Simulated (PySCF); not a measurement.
# How long does PBE0 take for C6H10O2Si?

C6H10O2Si (SMILES CC(=O)O[SiH]1CC=CC1) has 19 atoms, and is taken here as neutral and with spin multiplicity 1. An NMR calculation at the PBE0/pcSseg-1 level (210 basis functions) took 1.7 min in PySCF, on 1 thread of an Intel Xeon at 2.5 GHz. Every run below took under five minutes.

Neighbour distances include: Si–O 1.73 Å, Si–C 1.88 to 1.89 Å, C–O 1.21 to 1.34 Å, C–C 1.34 to 1.51 Å. NMR calculations, computed with PySCF 2.14.0 (with in-house routines). Settings: pcSseg-1 (210 functions); density fitting.

| Method | Mean C shielding (ppm) | Mean H shielding (ppm) | HOMO–LUMO gap (eV) | Wall time | Hardware | Notes |
| --- | --- | --- | --- | --- | --- | --- |
| PBE | 94.2 | 28.11 | 5.03 | 89 s | 1 thread, Arm Neoverse N1 |  |
| PBE0 | 97.3 | 28.11 | 7.19 | 1.7 min | 1 thread, Intel Xeon at 2.5 GHz | continuum solvent, dichloromethane |

No ratio is drawn from the two times, since the runs differ in hardware and settings.

Each time is the wall time of a single run on a host shared with other jobs, which makes it rough. Results belong to these settings; their convergence is not shown here.
